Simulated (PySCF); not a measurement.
# How long does PBE0 take for C3H11AsSi?

C3H11AsSi (SMILES CC(C)[SiH2][AsH2]) has 16 atoms, and is taken here as neutral and with spin multiplicity 1. An NMR calculation at the PBE0/pcSseg-1 level (171 basis functions) finished in 20 s in PySCF, on 1 thread of an Arm Neoverse V1.

Neighbour distances include: Si–As 2.38 Å, Si–C 1.90 Å, C–C 1.53 Å, As–H 1.52 to 1.53 Å. NMR calculations, computed with PySCF 2.14.0 (with in-house routines). Settings: density fitting. Each run used 1 thread of an Arm Neoverse V1.

| Method | Basis | Mean C shielding (ppm) | Mean H shielding (ppm) | HOMO–LUMO gap (eV) | Wall time | Notes |
| --- | --- | --- | --- | --- | --- | --- |
| PBE0 | pcSseg-1 (171 functions) | 167.1 | 29.41 | 7.74 | 20 s | continuum solvent, dimethylsulfoxide |
| ωB97X-D | pcSseg-2 (368 functions) | 166.0 | 29.54 | 10.76 | 1.8 min |  |

No ratio is drawn from the two times, since the runs differ in settings.

Times are wall-clock times, each measured once on a shared host, where other jobs can slow it. Results belong to these settings; their convergence is not shown here.
